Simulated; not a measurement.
# How long does r²SCAN take for ZrNb2B4?

The system is a crystal of composition ZrNb2B4. A run at the r²SCAN level (7 atoms, 14×14×14 k mesh) finished in 86 s, on 1 thread of an Intel Xeon Platinum 8488C (Sapphire Rapids). Every run below took under five minutes.

Cell: 7 atoms, space group Immm, edges of 7.492 Å, angles of 155.5°, 153.9° and 36.1°, 10.95 Å³ per atom. Single points with forces and stress, computed with an electronic-structure code. Settings: a 14×14×14 k mesh; no spin polarisation. Each one ran with 1 thread of an Intel Xeon Platinum 8488C (Sapphire Rapids).

| Method | Basis | Gap (eV) | Pressure (GPa) | Largest force (eV/Å) | Wall time | Notes |
| --- | --- | --- | --- | --- | --- | --- |
| PBE | PAW, 420 eV | none | 0.0 | 0.000 | 3.1 min | also bands on a path, DOS, Bader charges, populations and fields on a grid |
| r²SCAN | PAW, 500 eV | none | −0.8 | 0.017 | 86 s |  |

No cost ratio is given, since the runs differ in settings.

The r²SCAN run was launched with `dft run input.yaml --threads 1 --pin off --max-ram 2560MiB --backend cpu --events-out ev --progress --plain --runs-dir out`.

Each time is the wall time of a single run on a host shared with other jobs, which makes it rough. The program was a development build of December 2026, and later builds may differ in speed. The results hold for the settings shown, and need not be converged.
